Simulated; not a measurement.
# Timings for C2H7LiO2Sn: HF and r²SCAN

C2H7LiO2Sn has 13 atoms, and is taken here as neutral and with spin multiplicity 1. A run at the r²SCAN-D4/def2-SVP level (126 basis functions) finished in 6.9 s, on 2 threads of an Intel Xeon at 2.5 GHz (Skylake/Cascade Lake). Every run below took under ten seconds.

Neighbour distances include: Sn–O 2.05 to 2.07 Å, Li–Sn 2.90 Å, C–O 1.40 Å, C–C 1.52 Å. Single points, computed with an electronic-structure code. Each one ran with 2 threads of an Intel Xeon at 2.5 GHz (Skylake/Cascade Lake).

| Method | Basis | Energy (hartree) | Wall time | Notes |
| --- | --- | --- | --- | --- |
| r²SCAN-D4 | def2-SVP (126 functions) | −452.46964 | 6.9 s | no search from other starts; core potential |
| HF | STO-3G (59 functions) | −6197.22195 | 2.6 s |  |

No ratio is drawn from the two times, since the runs differ in settings.

The r²SCAN-D4/def2-SVP run was launched with `dft run input.yaml --threads 2 --pin off --max-ram 4350MiB --events-out events.jsonl --progress --plain --runs-dir runs`.

Times are wall-clock times, each measured once on a host shared with other jobs, which makes it rough. The times of the program are those of a development build of December 2026. Unless noted, its times include a search for a lower state from other starts. The results hold for the settings shown, and need not be converged.
